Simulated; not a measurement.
# C60H22S20: results and run times by method

C60H22S20 has 102 atoms, and is taken here with a charge of +1 and with spin multiplicity 2. A run at the PBE0-D4/def2-SVP level (1310 basis functions) finished in 36 s, on one NVIDIA H100 GPU and 11 threads of an AMD EPYC 7R13 (Zen 3). Every run below took under a minute.

Neighbour distances: C–S 1.74 to 1.77 Å, C–C 1.38 to 1.44 Å, C–H 1.10 Å. Single points, computed with an electronic-structure code. Settings: def2-SVP (1310 functions); unrestricted; no search from other starts; density fitting. Hardware for each run: one NVIDIA H100 GPU and 11 threads of an AMD EPYC 7R13 (Zen 3).
- LDA (started from an earlier run): 13 s; energy −10211.21051 hartree
- PBE-D4 (started from an earlier run): 12 s; energy −10253.24802 hartree
- PBE0-D4: 36 s; energy −10253.92961 hartree

No ratio to PBE-D4 is drawn for PBE0-D4, since the runs differ in settings.

The PBE0-D4 run was launched with `dft run in.yaml --threads 11 --pin off --events-out ev --progress --plain --max-ram 166912MiB --backend cuda --devices 0, --max-vram 75GiB`.

Each time is the wall time of a single run on a shared host, where other jobs can slow it. The program was a development build of December 2026, and later builds may differ in speed. Results belong to these settings; their convergence is not shown here.
